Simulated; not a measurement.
# How long does CCSD(T) take for C3H7Cl2Ga?

C3H7Cl2Ga has 13 atoms, and is taken here as neutral and with spin multiplicity 1. A run at the CCSD(T)/def2-SVP level (145 basis functions) needed 28 s, on 4 threads of an Arm Neoverse V1, building on an earlier run. Every run below took under a minute.

Neighbour distances: Ga–Cl 2.16 Å, Ga–C 1.97 Å, C–C 1.53 to 1.54 Å, C–H 1.10 Å. Single points, computed with an electronic-structure code. Settings: no search from other starts. Hardware for each run: 4 threads of an Arm Neoverse V1.

| Method | Basis | Energy (hartree) | Correlation energy (hartree) | HOMO–LUMO gap (eV) | Dipole (D) | Wall time | Notes |
| --- | --- | --- | --- | --- | --- | --- | --- |
| PBE-D4 | def2-TZVP (257 functions) | −2963.15393 | – | 5.07 | 3.23 | 3.8 s | started from an earlier run; also forces |
| r²SCAN-D4 | def2-TZVP (257 functions) | −2963.83996 | – | 5.57 | – | 6.5 s | started from an earlier run |
| HF | def2-TZVP (257 functions) | −2960.12662 | – | 12.88 | – | 4.0 s | started from an earlier run |
| B3LYP-D4 | STO-3G (58 functions) | −2929.85337 | – | – | 2.72 | 3.6 s | also forces |
| PBE0-D4 | def2-TZVP (257 functions) | −2963.29011 | – | 7.09 | – | 6.0 s | started from an earlier run |
| ωB97M-V | def2-TZVP (257 functions) | −2963.76252 | – | 10.95 | – | 16 s | started from an earlier run |
| PBE-QIDH | def2-TZVP (257 functions) | −2962.75532 | – | – | – | 9.0 s | 22 frozen orbitals; started from an earlier run |
| MP2 | def2-TZVP (257 functions) | −2961.22256 | −1.09590 | – | – | 5.0 s | 22 frozen orbitals; started from an earlier run |
| CCSD(T) | def2-SVP (145 functions) | −2960.42401 | −0.98490 | – | – | 28 s | 22 frozen orbitals; started from an earlier run |

No ratio to PBE-D4/def2-TZVP is drawn for the higher levels, since the runs differ in settings.

The CCSD(T)/def2-SVP run was launched with `dft run in.yaml --threads 4 --pin off --events-out ev --progress --plain --max-ram 4787MiB`.

Times are wall-clock times, each measured once on a shared host, where other jobs can slow it. The times of the program are those of a development build of December 2026. Results belong to these settings; their convergence is not shown here.
